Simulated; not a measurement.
# Timings for CH5GaSi2: PBE0, CCSD(T) and more

CH5GaSi2 has 9 atoms, and is taken here as neutral and with spin multiplicity 1. A run at the CCSD(T)/def2-SVP level (107 basis functions) finished in 5.7 s, on 2 threads of an Intel Xeon Platinum 8488C (Sapphire Rapids). Every run below took under ten seconds.

Neighbour distances: Ga–Si 2.56 Å, Si–C 1.81 Å, Si–H 1.49 Å, C–H 1.11 Å. Single points, computed with an electronic-structure code. Each one ran with 2 threads of an Intel Xeon Platinum 8488C (Sapphire Rapids).
- PBE0 (def2-TZVPD, 222 functions; also forces): 7.2 s; energy −2544.38570 hartree, HOMO–LUMO gap 3.81 eV, dipole 0.89 D
- MP2 (def2-TZVPP, 233 functions; 20 frozen orbitals): 5.7 s; energy −2542.48916 hartree, correlation energy −0.63570 hartree
- CCSD(T) (def2-SVP, 107 functions; 20 frozen orbitals): 5.7 s; energy −2541.95916 hartree, correlation energy −0.60376 hartree

No ratio to PBE0/def2-TZVPD is drawn for MP2/def2-TZVPP or CCSD(T)/def2-SVP, since the runs differ in settings.

The CCSD(T)/def2-SVP run was launched with `dft run input.yaml --threads 2 --pin off --max-ram 4350MiB --events-out events.jsonl --progress --plain --runs-dir runs`.

Each time is the wall time of a single run on a shared host, where other jobs can slow it. The times of the program are those of a development build of December 2026. Unless noted, its times include a search for a lower state from other starts. Results belong to these settings; their convergence is not shown here.
